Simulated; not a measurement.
# CaZnSiH2O5 at 2 levels of theory: results, times and hardware

The system is a crystal of composition CaZnSiH2O5. A run at the r²SCAN level (20 atoms, 5×5×4 k mesh) needed 1.9 min, on 1 thread of an Intel Xeon Platinum 8488C (Sapphire Rapids). Every run below took under five minutes.

Cell: 20 atoms, space group Cc, edges of 8.455, 8.455 and 5.474 Å, angles of 94°, 94° and 144.4°, 11.08 Å³ per atom. Single points with forces, stress, populations and field gradients, run with an electronic-structure code. Settings: a 5×5×4 k mesh; no spin polarisation. Hardware for each run: 1 thread of an Intel Xeon Platinum 8488C (Sapphire Rapids).
- PBE (plane waves to 420 eV with PAW; also fields on a grid): 65 s; gap 3.64 eV, pressure −0.4 GPa, largest force 0.128 eV/Å
- r²SCAN (plane waves to 500 eV with PAW): 1.9 min; gap 4.15 eV, pressure −5.0 GPa, largest force 0.536 eV/Å

No cost ratio is given, since the runs differ in settings.

The r²SCAN run was launched with `dft run input.yaml --threads 1 --pin off --max-ram 2560MiB --backend cpu --events-out ev --progress --plain --runs-dir out`.

Each time is the wall time of a single run on a shared host, where other jobs can slow it. The program was a development build of December 2026, and later builds may differ in speed. Gaps are read on the k mesh, which can miss the band edges. Results belong to these settings; their convergence is not shown here.
